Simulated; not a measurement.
What PBE and PBE0 cost for C16H8CaN8

C16H8CaN8 has 33 atoms, and is taken here with a charge of −1 and with spin multiplicity 2. A run at the PBE0-D4/def2-TZVP level (828 basis functions) finished in 12 s, on one NVIDIA H100 GPU and 4 threads of an AMD EPYC 7R13 (Zen 3).

Neighbour distances: Ca–N 2.27 Å, C–N 1.34 to 1.38 Å, C–C 1.37 to 1.47 Å, C–H 1.10 Å. Single points, run with an electronic-structure code. Settings: def2-TZVP (828 functions); unrestricted; no search from other starts; density fitting. Each run used one NVIDIA H100 GPU and 4 threads of an AMD EPYC 7R13 (Zen 3).

Method   Energy (hartree)  Wall time  Notes
PBE-D4   −1729.30160       11 s       started from an earlier run
B97M-V   −1730.50681       20 s       started from an earlier run
PBE0-D4  −1729.34739       12 s

No ratio to PBE-D4 is drawn for B97M-V or PBE0-D4, because of different settings or a start from an earlier run.

The PBE0-D4 run was launched with:
    dft run in.yaml --threads 4 --pin off --events-out ev --progress --plain --max-ram 46080MiB --backend cuda --devices 0, --max-vram 37GiB

Times are wall-clock times, each measured once on a host shared with other jobs, which makes it rough. Other jobs may have used the GPU too. The times of the program are those of a development build of December 2026. The results hold for the settings shown, and need not be converged.
